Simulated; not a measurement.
# The cost of calculations on C2H5BTe

C2H5BTe (SMILES CC1B[Te]1) has 9 atoms, and is taken here as neutral and with spin multiplicity 1. A run at the CCSD(T)/def2-TZVPP level (213 basis functions) needed 2.3 min, on 2 threads of an Intel Xeon Platinum 8488C (Sapphire Rapids). Every run below took under five minutes.

Neighbour distances include: C–Te 2.25 Å, B–Te 2.09 Å, C–C 1.50 Å, B–C 1.52 Å. Single points, run with an electronic-structure code. Settings: core potential. Hardware for each run: 2 threads of an Intel Xeon Platinum 8488C (Sapphire Rapids).

| Method | Basis | Energy (hartree) | Correlation energy (hartree) | HOMO–LUMO gap (eV) | Dipole (D) | Wall time | Notes |
| --- | --- | --- | --- | --- | --- | --- | --- |
| LDA | def2-TZVPP (213 functions) | −370.69013 | – | 3.08 | – | 3.5 s |  |
| BLYP-D4 | def2-TZVPP (213 functions) | −372.01770 | – | 3.13 | – | 4.9 s |  |
| B97M-V | def2-TZVPP (213 functions) | −372.11518 | – | 3.55 | – | 11 s |  |
| r²SCAN-D4 | def2-TZVPP (213 functions) | −372.15187 | – | 3.57 | 1.53 | 8.0 s | also forces |
| HF | def2-mTZVP (108 functions) | −370.32019 | – | – | 2.10 | 2.5 s | density fitting; also forces |
| HSE06-D4 | def2-TZVPP (213 functions) | −371.98524 | – | 4.15 | – | 9.5 s |  |
| PBE0-D4 | def2-TZVPP (213 functions) | −371.99399 | – | 4.91 | – | 8.0 s |  |
| ωB97X-V | def2-TZVPP (213 functions) | −372.06253 | – | 9.06 | – | 14 s |  |
| PBE-QIDH | def2-TZVPP (213 functions) | −371.80897 | – | – | – | 14 s | 7 frozen orbitals |
| MP2 | def2-QZVPP (403 functions) | −371.44629 | −1.09957 | – | – | 44 s | 7 frozen orbitals |
| RPA@PBE | def2-TZVPP (213 functions) | −371.64260 | −1.34466 | – | – | 8.5 s | 7 frozen orbitals |
| CCSD(T) | def2-TZVPP (213 functions) | −371.28614 | −0.94573 | – | – | 2.3 min | 7 frozen orbitals |

On like hardware and at like settings, PBE-QIDH/def2-TZVPP took about 3.9 times as long as LDA/def2-TZVPP, RPA@PBE/def2-TZVPP about 2.4 times and CCSD(T)/def2-TZVPP about 40 times. No ratio to LDA/def2-TZVPP is drawn for r²SCAN-D4/def2-TZVPP or MP2/def2-QZVPP, since the runs differ in settings.

The CCSD(T)/def2-TZVPP run was launched with `dft run in.yaml --threads 2 --pin off --events-out ev --progress --plain --max-ram 4352MiB`.

Each time is the wall time of a single run on a host shared with other jobs, which makes it rough. The program was a development build of December 2026, and later builds may differ in speed. Unless noted, its times include a search for a lower state from other starts. Results belong to these settings; their convergence is not shown here.
